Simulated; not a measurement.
# How long does CCSD(T) take for C4H7BO2Se?

C4H7BO2Se (SMILES OB(O)C1=CC[Se]C1) has 15 atoms, and is taken here as neutral and with spin multiplicity 1. A run at the CCSD(T)/def2-SVP level (165 basis functions) took 87 s, on 4 threads of an Arm Neoverse V1. Every run below took under five minutes.

Neighbour distances include: C–Se 1.98 to 1.99 Å, B–O 1.37 Å, C–C 1.35 to 1.51 Å, B–C 1.57 Å. Single points, run with an electronic-structure code. Each run used 4 threads of an Arm Neoverse V1.

| Method | Basis | Energy (hartree) | Correlation energy (hartree) | HOMO–LUMO gap (eV) | Dipole (D) | Wall time | Notes |
| --- | --- | --- | --- | --- | --- | --- | --- |
| PBE0 | def2-SVPD (243 functions) | −2732.41979 | – | 5.19 | 3.99 | 11 s | also forces |
| MP2 | def2-TZVPP (363 functions) | −2731.53346 | −1.49390 | – | – | 18 s | 16 frozen orbitals |
| CCSD(T) | def2-SVP (165 functions) | −2730.66602 | −1.30829 | – | – | 87 s | 16 frozen orbitals |

No ratio to PBE0/def2-SVPD is drawn for MP2/def2-TZVPP or CCSD(T)/def2-SVP, since the runs differ in settings.

Another geometry was used too. Neighbour distances include: C–Se 1.97 Å, B–O 1.36 Å, C–C 1.33 to 1.50 Å, B–C 1.57 Å. Single point, run with an electronic-structure code. Settings: def2-SVP (165 functions); no search from other starts. r²SCAN-D4 took 2.7 s on 4 threads of an Arm Neoverse V1. Result: energy −2732.86335 hartree.

The CCSD(T)/def2-SVP run was launched with `dft run input.yaml --threads 4 --pin off --max-ram 7830MiB --events-out events.jsonl --progress --plain --runs-dir runs`.

Times are wall-clock times, each measured once on a host shared with other jobs, which makes it rough. The program was a development build of December 2026, and later builds may differ in speed. Unless noted, its times include a search for a lower state from other starts. The results hold for the settings shown, and need not be converged.
